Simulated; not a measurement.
# CH3F2GaSe: results and run times by method

CH3F2GaSe (SMILES [F][Ga]([F])[CH2][SeH]) has 8 atoms, and is taken here as neutral and with spin multiplicity 1. A run at the CCSD(T)/def2-TZVPP level (231 basis functions) took 5.2 min, on 4 threads of an Arm Neoverse V2. Every run below took under ten minutes.

Neighbour distances include: Ga–F 1.74 to 1.75 Å, C–Se 1.97 Å, Ga–C 1.93 Å, Se–H 1.47 Å. Single points, run with an electronic-structure code. Each run used 4 threads of an Arm Neoverse V2.

| Method | Basis | Energy (hartree) | Correlation energy (hartree) | HOMO–LUMO gap (eV) | Dipole (D) | Wall time | Notes |
| --- | --- | --- | --- | --- | --- | --- | --- |
| LDA | def2-TZVPP (231 functions) | −4558.11385 | – | 3.71 | – | 1.5 s |  |
| revPBE-D4 | def2-TZVPP (231 functions) | −4565.79734 | – | 3.85 | – | 2.5 s |  |
| B97M-V | def2-TZVPP (231 functions) | −4565.32033 | – | 4.22 | – | 11 s |  |
| r²SCAN-D4 | def2-TZVPP (231 functions) | −4566.07812 | – | 4.29 | 3.29 | 7.0 s | also forces |
| HSE06-D4 | def2-TZVPP (231 functions) | −4565.42289 | – | 5.03 | – | 4.9 s |  |
| PBE0-D4 | def2-TZVPP (231 functions) | −4565.43080 | – | 5.80 | – | 4.6 s |  |
| ωB97X-V | def2-TZVPP (231 functions) | −4565.72489 | – | 10.10 | – | 11 s |  |
| B2PLYP | def2-TZVPP (231 functions) | −4565.32083 | – | – | – | 7.5 s | 21 frozen orbitals |
| MP2 | def2-QZVPP (439 functions) | −4563.66185 | −1.78208 | – | – | 29 s | 21 frozen orbitals |
| RPA@PBE | def2-TZVPP (231 functions) | −4563.46578 | −1.77471 | – | – | 6.5 s | 21 frozen orbitals |
| CCSD(T) | def2-TZVPP (231 functions) | −4563.00216 | −1.22182 | – | – | 5.2 min | 21 frozen orbitals |

On like hardware and at like settings, B2PLYP/def2-TZVPP took about 5.0 times as long as LDA/def2-TZVPP, RPA@PBE/def2-TZVPP about 4.3 times and CCSD(T)/def2-TZVPP about 210 times. No ratio to LDA/def2-TZVPP is drawn for r²SCAN-D4/def2-TZVPP or MP2/def2-QZVPP, since the runs differ in settings.

The CCSD(T)/def2-TZVPP run was launched with `dft run in.yaml --threads 4 --pin off --events-out ev --progress --plain --max-ram 10444MiB`.

Times are wall-clock times, each measured once on a host shared with other jobs, which makes it rough. The times of the program are those of a development build of December 2026. Unless noted, its times include a search for a lower state from other starts. Results belong to these settings; their convergence is not shown here.
